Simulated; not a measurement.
# Timings for CH3OSn: PBE, CCSD(T) and more

CH3OSn has 6 atoms, and is taken here with a charge of −1 and with spin multiplicity 1. A run at the CCSD(T)/def2-TZVPPD level (184 basis functions) needed 94 s, on 2 threads of an Arm Neoverse V2. Every run below took under five minutes.

Neighbour distances: Sn–O 1.88 Å, Sn–C 2.27 Å, C–H 1.10 Å. Single points, computed with an electronic-structure code. Settings: def2-TZVPPD (184 functions); core potential. Each run used 2 threads of an Arm Neoverse V2.

| Method | Energy (hartree) | Correlation energy (hartree) | HOMO–LUMO gap (eV) | Wall time | Notes |
| --- | --- | --- | --- | --- | --- |
| PBE-D4 | −329.38651 | – | – | 2.3 s |  |
| r²SCAN-D4 | −329.53064 | – | – | 3.9 s |  |
| B3LYP-D4 | −329.59989 | – | – | 3.6 s |  |
| PBE0-D4 | −329.38408 | – | 3.50 | 3.4 s |  |
| ωB97M-V | −329.41343 | – | – | 12 s |  |
| CCSD(T) | −328.65737 | −0.80337 | – | 94 s | 6 frozen orbitals |

At the same numerical settings on the same kind of machine, r²SCAN-D4 took about 1.7 times as long as PBE-D4, ωB97M-V about 5.0 times and CCSD(T) about 40 times.

The CCSD(T) run was launched with `dft run in.yaml --threads 2 --pin off --events-out ev --progress --plain --max-ram 4352MiB`.

Each time is the wall time of a single run on a shared host, where other jobs can slow it. The program was a development build of December 2026, and later builds may differ in speed. Unless noted, its times include a search for a lower state from other starts. The results hold for the settings shown, and need not be converged.
